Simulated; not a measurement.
What HF and r²SCAN cost for SnSiH4OCl

SnSiH4OCl has 8 atoms, and is taken here as neutral and with spin multiplicity 2. A run at the r²SCAN-D4/def2-SVP level (96 basis functions) took 2.5 s, on 2 threads of an Intel Xeon Platinum 8375C (Ice Lake). Every run below took under ten seconds.

Neighbour distances: Sn–Cl 2.40 Å, Si–O 1.51 Å, Si–H 1.45 Å. No bond of normal length joins SnCl, SiH2O, H and H, which come within 2.15 Å. Single points, computed with an electronic-structure code. Settings: unrestricted. Each one ran with 2 threads of an Intel Xeon Platinum 8375C (Ice Lake).

Method     Basis                    Energy (hartree)  Wall time  Notes
r²SCAN-D4  def2-SVP (96 functions)  −1041.24415       2.5 s      no search from other starts; core potential
HF         STO-3G (54 functions)    −6779.46269       5.1 s

No ratio is drawn from the two times, since the runs differ in settings. ⟨S²⟩ of the unrestricted determinant reaches 1.31, against 0.75 for a pure spin state.

The r²SCAN-D4/def2-SVP run was launched with:
    dft run input.yaml --threads 2 --pin off --max-ram 4350MiB --events-out events.jsonl --progress --plain --runs-dir runs

Each time is the wall time of a single run on a host shared with other jobs, which makes it rough. The program was a development build of December 2026, and later builds may differ in speed. Unless noted, its times include a search for a lower state from other starts. The results hold for the settings shown, and need not be converged.
